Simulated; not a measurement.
# How long does r²SCAN take for Cs2MgH4?

The system is a crystal of composition Cs2MgH4. A relaxation of cell and atoms at the r²SCAN+rVV10 level (7 atoms, 4×4×6 k mesh) needed 80 s, on 4 threads of an Intel Xeon Platinum 8259CL (Cascade Lake). Every run below took under five minutes.

Starting cell: 7 atoms, space group P-42m, edges of 6.826, 6.826 and 4.384 Å, angles of 90°, 29.18 Å³ per atom. Relaxation of cell and atoms, run with an electronic-structure code. Further output: fields on a grid. Settings: plane waves to 500 eV with PAW; a 4×4×6 k mesh; no spin polarisation. r²SCAN+rVV10 took 80 s on 4 threads of an Intel Xeon Platinum 8259CL (Cascade Lake). Result: relaxed volume 29.37 Å³/atom, gap 2.48 eV.

Starting cell: 7 atoms, space group P1, edges of 7.372, 7.267 and 3.990 Å, angles of 88.8°, 91.1° and 89.2°, 30.52 Å³ per atom. Relaxation of cell and atoms, run with an electronic-structure code. Further output: fields on a grid. Settings: plane waves to 420 eV with PAW; a 2×2×4 k mesh; no spin polarisation. PBEsol took 21 s on 4 threads of an Arm Neoverse V1. Result: relaxed volume 29.30 Å³/atom, gap 2.36 eV.

The r²SCAN+rVV10 run was launched with `dft run input.yaml --threads 4 --pin off --max-ram 4608MiB --backend cpu --events-out ev --progress --plain --runs-dir out`.

Each time is the wall time of a single run on a shared host, where other jobs can slow it. The times of the program are those of a development build of December 2026. Gaps are read on the k mesh, which can miss the band edges. The results hold for the settings shown, and need not be converged.
